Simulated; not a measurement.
# Au5Cu13: results and run times by method

The system is a slab of composition Au5Cu13. A relaxation of the atoms at the r²SCAN level (18 atoms, 12×12×1 k mesh) took 7.7 min, on 8 threads of an Arm Neoverse V2. Every run below took under ten minutes.

Starting cell: 18 atoms, edges of 3.748, 3.748 and 29.992 Å, angles of 90°. Relaxations of the atoms, computed with an electronic-structure code. Further output: fields on a grid and field gradients. Settings: a 12×12×1 k mesh; no spin polarisation.
- LDA (plane waves to 420 eV with PAW): 5.2 min on 8 threads of an Arm Neoverse V1; no gap
- PBE (plane waves to 420 eV with PAW): 4.5 min on 8 threads of an Arm Neoverse V1; no gap
- r²SCAN (plane waves to 500 eV with PAW): 7.7 min on 8 threads of an Arm Neoverse V2; no gap

No ratio to PBE is drawn for r²SCAN, since the runs differ in hardware and settings.

The r²SCAN run was launched with `dft run input.yaml --threads 8 --pin off --max-ram 20480MiB --backend cpu --events-out ev --progress --plain --runs-dir out`.

Each time is the wall time of a single run on a host shared with other jobs, which makes it rough. The program was a development build of December 2026, and later builds may differ in speed. Results belong to these settings; their convergence is not shown here.
